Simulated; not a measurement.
# C4H7ClSi: results and run times by method

C4H7ClSi (SMILES C=CC([SiH3])=CCl) has 13 atoms, and is taken here as neutral and with spin multiplicity 1. A run at the CCSD(T)/def2-SVP level (127 basis functions) needed 17 s, on 2 threads of an Intel Xeon Platinum 8259CL (Cascade Lake).

Neighbour distances include: C–Cl 1.74 Å, Si–C 1.89 Å, C–C 1.35 to 1.46 Å, Si–H 1.49 Å. Single points, run with an electronic-structure code. Each one ran with 2 threads of an Intel Xeon Platinum 8259CL (Cascade Lake).

| Method | Basis | Energy (hartree) | Correlation energy (hartree) | Wall time | Notes |
| --- | --- | --- | --- | --- | --- |
| MP2 | def2-TZVPP (306 functions) | −904.97404 | −0.96083 | 15 s | 14 frozen orbitals |
| CCSD(T) | def2-SVP (127 functions) | −904.44546 | −0.86481 | 17 s | 14 frozen orbitals |

No cost ratio is given, since the runs differ in settings.

Another geometry was used too. Neighbour distances include: C–Cl 1.71 Å, Si–C 1.90 Å, C–C 1.33 to 1.45 Å, Si–H 1.46 Å. Single point, run with an electronic-structure code. Settings: def2-SVP (127 functions); no search from other starts. r²SCAN-D4 took 2.7 s on 2 threads of an Intel Xeon Platinum 8259CL (Cascade Lake). Result: energy −905.77572 hartree, HOMO–LUMO gap 4.05 eV.

The CCSD(T)/def2-SVP run was launched with `dft run input.yaml --threads 2 --pin off --max-ram 5220MiB --events-out events.jsonl --progress --plain --runs-dir runs`.

Each time is the wall time of a single run on a shared host, where other jobs can slow it. The times of the program are those of a development build of December 2026. Unless noted, its times include a search for a lower state from other starts. The results hold for the settings shown, and need not be converged.
